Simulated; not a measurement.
# What PBE and G₀W₀@PBE cost for CaBr2

The system is a crystal of composition CaBr2. A run at the G₀W₀@PBE level (3 atoms, 4×4×4 k mesh) needed 19 s, on one NVIDIA H100 GPU and 2 threads of an AMD EPYC 7R13 (Zen 3). Every run below took under five minutes.

Cell: 3 atoms, space group Fm-3m, edges of 5.044 Å, angles of 60°, 30.24 Å³ per atom. Single points, run with an electronic-structure code. Settings: a 4×4×4 k mesh; no spin polarisation.

| Method | Basis | Gap (eV) | Pressure (GPa) | Correlation energy (eV/atom) | Wall time | Hardware | Notes |
| --- | --- | --- | --- | --- | --- | --- | --- |
| PBE | PAW, 420 eV | 3.85 | 0.6 | – | 0.82 s | 4 threads, Arm Neoverse N1 | also forces and stress |
| r²SCAN | PAW, 500 eV | 4.34 | 0.0 | – | 2.1 s | 4 threads, Arm Neoverse N1 | also forces, stress and fields on a grid |
| HSE06 | PAW, 420 eV | 5.05 | 0.2 | – | 12 s | 4 threads, Arm Neoverse N1 | also forces and stress |
| PBE0 | PAW, 420 eV | 5.77 | 0.1 | – | 60 s | 2 threads, Arm Neoverse N1 | also forces, stress and bands on a path |
| RPA@PBE | norm-conserving potentials, 925 eV | – | – | −12.030 | 3.3 min | 1 × NVIDIA H100 + 2 threads, AMD EPYC 7R13 (Zen 3) | response to 208 eV, extrapolated |
| G₀W₀@HSE06 | PAW, 420 eV | 6.44 | – | – | 30 s | 1 × NVIDIA H100 + 2 threads, AMD EPYC 7R13 (Zen 3) | 497 empty bands; screening to 180 eV; contour deformation |
| G₀W₀@PBE | PAW, 420 eV | 5.96 | – | – | 19 s | 1 × NVIDIA H100 + 2 threads, AMD EPYC 7R13 (Zen 3) | 965 empty bands; screening to 260 eV; contour deformation |
| G₀W₀@PBE0 | PAW, 420 eV | 6.65 | – | – | 31 s | 1 × NVIDIA H100 + 2 threads, AMD EPYC 7R13 (Zen 3) | 497 empty bands; screening to 180 eV; contour deformation |

No ratio to PBE is drawn for the higher levels, because of different hardware or settings or a very short run. From PBE to HSE06 the gap goes from 3.85 to 5.05 eV. The 6.44 eV of G₀W₀@HSE06 is a quasiparticle gap; its starting point has 5.05 eV.

The starting cell is the same as above. Relaxation of cell and atoms, computed with an electronic-structure code. Settings: plane waves to 420 eV with PAW; a 4×4×4 k mesh; no spin polarisation. HSE06 took 59 s on 2 threads of an Arm Neoverse N1. Result: relaxed volume 30.38 Å³/atom, gap 5.06 eV.

Starting cell: 3 atoms, space group Fm-3m, edges of 5.072 Å, angles of 60°, 30.76 Å³ per atom. Relaxations of cell and atoms, computed with an electronic-structure code. Settings: a 6×6×6 k mesh; no spin polarisation. Each run used 2 threads of an Arm Neoverse N1.

| Method | Basis | Relaxed volume (Å³/atom) | Gap (eV) | Wall time | Notes |
| --- | --- | --- | --- | --- | --- |
| LDA | PAW, 420 eV | 27.72 | 3.46 | 7.1 s | also fields on a grid |
| r²SCAN | PAW, 500 eV | 30.24 | 4.34 | 12 s |  |

No cost ratio is given, since the runs differ in settings.

The r²SCAN (relaxation) run was launched with `dft run input.yaml --threads 2 --pin off --max-ram 2211MiB --backend cpu --events-out ev --progress --plain --runs-dir out`.

Times are wall-clock times, each measured once on a host shared with other jobs, which makes it rough. Other jobs may have used the GPU too. The program was a development build of December 2026, and later builds may differ in speed. Gaps are read on the k mesh, which can miss the band edges. Results belong to these settings; their convergence is not shown here.
